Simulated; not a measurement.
# What LDA and CCSD(T) cost for C2H6FGaO

C2H6FGaO (SMILES CC[O][GaH][F]) has 11 atoms, and is taken here as neutral and with spin multiplicity 1. A run at the CCSD(T)/def2-TZVPP level (256 basis functions) took 5.2 min, on 4 threads of an Arm Neoverse V2. Every run below took under ten minutes.

Neighbour distances include: Ga–F 1.76 Å, Ga–O 1.77 Å, C–O 1.42 Å, C–C 1.51 Å. Single points, computed with an electronic-structure code. Hardware for each run: 4 threads of an Arm Neoverse V2.

| Method | Basis | Energy (hartree) | Correlation energy (hartree) | HOMO–LUMO gap (eV) | Dipole (D) | Wall time | Notes |
| --- | --- | --- | --- | --- | --- | --- | --- |
| LDA | def2-TZVPP (256 functions) | −2174.95629 | – | 4.92 | – | 1.4 s |  |
| BLYP-D4 | def2-TZVPP (256 functions) | −2179.93489 | – | 4.95 | – | 2.5 s |  |
| B97M-V | def2-TZVPP (256 functions) | −2179.48822 | – | 5.47 | – | 12 s |  |
| r²SCAN-D4 | def2-TZVPP (256 functions) | −2179.77861 | – | 5.60 | 0.98 | 5.5 s | also forces |
| HSE06-D4 | def2-TZVPP (256 functions) | −2179.37707 | – | 6.50 | – | 4.0 s |  |
| LC-ωPBE | def2-TZVPP (256 functions) | −2179.52060 | – | 12.19 | – | 3.2 s |  |
| PBE0-D4 | def2-TZVPP (256 functions) | −2179.39039 | – | 7.28 | – | 3.8 s |  |
| PBE-QIDH | def2-TZVPP (256 functions) | −2179.01905 | – | – | – | 7.0 s | 13 frozen orbitals |
| MP2 | def2-QZVPP (497 functions) | −2178.38325 | −1.37844 | – | – | 31 s | 13 frozen orbitals |
| RPA@PBE | def2-TZVPP (256 functions) | −2178.54641 | −1.67661 | – | – | 6.5 s | 13 frozen orbitals |
| CCSD(T) | def2-TZVPP (256 functions) | −2178.07835 | −1.12673 | – | – | 5.2 min | 13 frozen orbitals |

On like hardware and at like settings, PBE-QIDH/def2-TZVPP took about 5.2 times as long as LDA/def2-TZVPP, RPA@PBE/def2-TZVPP about 4.8 times and CCSD(T)/def2-TZVPP about 230 times. No ratio to LDA/def2-TZVPP is drawn for r²SCAN-D4/def2-TZVPP or MP2/def2-QZVPP, since the runs differ in settings.

The CCSD(T)/def2-TZVPP run was launched with `dft run in.yaml --threads 4 --pin off --events-out ev --progress --plain --max-ram 10444MiB`.

Times are wall-clock times, each measured once on a host shared with other jobs, which makes it rough. The program was a development build of December 2026, and later builds may differ in speed. Unless noted, its times include a search for a lower state from other starts. Results belong to these settings; their convergence is not shown here.
